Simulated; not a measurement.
# What HF and r²SCAN cost for C2H8AlB

C2H8AlB has 12 atoms, and is taken here as neutral and with spin multiplicity 1. A run at the r²SCAN-D4/def2-SVP level (100 basis functions) needed 1.6 s, on 1 thread of an Intel Xeon 6975P-C (Granite Rapids). Every run below took under ten seconds.

Neighbour distances include: Al–C 2.08 Å, Al–B 2.28 Å, C–C 1.53 Å, B–C 1.51 Å. Single points, run with an electronic-structure code. Each one ran with 1 thread of an Intel Xeon 6975P-C (Granite Rapids).

| Method | Basis | Energy (hartree) | Wall time | Notes |
| --- | --- | --- | --- | --- |
| r²SCAN-D4 | def2-SVP (100 functions) | −348.00443 | 1.6 s | no search from other starts |
| HF | STO-3G (32 functions) | −342.82863 | 0.16 s |  |

No cost ratio is given, since the runs differ in settings.

The r²SCAN-D4/def2-SVP run was launched with `dft run input.yaml --threads 1 --pin off --max-ram 2610MiB --events-out events.jsonl --progress --plain --runs-dir runs`.

Times are wall-clock times, each measured once on a host shared with other jobs, which makes it rough. The program was a development build of December 2026, and later builds may differ in speed. Unless noted, its times include a search for a lower state from other starts. The results hold for the settings shown, and need not be converged.
